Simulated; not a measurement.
# C2H4N: results and run times by method

C2H4N (SMILES C=C[NH-]) has 7 atoms, and is taken here with a charge of −1 and with spin multiplicity 3, which need not be its ground state. A run at the PBE0/def2-TZVPD level (147 basis functions) took 30 s, on 1 thread of an AMD EPYC (Zen 3). Every run below took under a minute.

Neighbour distances: C–N 1.34 Å, C–C 1.39 Å, N–H 1.02 Å, C–H 1.09 to 1.12 Å. Single point, run with an electronic-structure code. Settings: def2-TZVPD (147 functions); unrestricted. PBE0 took 30 s on 1 thread of an AMD EPYC (Zen 3). Result: energy −133.13683 hartree.

Another geometry was used too. Neighbour distances: C–N 1.32 Å, C–C 1.36 Å, N–H 1.03 Å, C–H 1.08 to 1.12 Å. Single point, run with an electronic-structure code. Settings: def2-SVPD (92 functions); unrestricted; no search from other starts. r²SCAN-D4 took 12 s on 1 thread of an AMD EPYC (Zen 3). Result: energy −133.05032 hartree.

The highest filled level lies above zero in at least one run, where the extra charge is then held only by the finite basis.

The PBE0/def2-TZVPD run was launched with `dft run input.yaml --threads 1 --pin off --max-ram 2610MiB --events-out events.jsonl --progress --plain --runs-dir runs`.

Times are wall-clock times, each measured once on a shared host, where other jobs can slow it. The times of the program are those of a development build of December 2026. Unless noted, its times include a search for a lower state from other starts. Results belong to these settings; their convergence is not shown here.
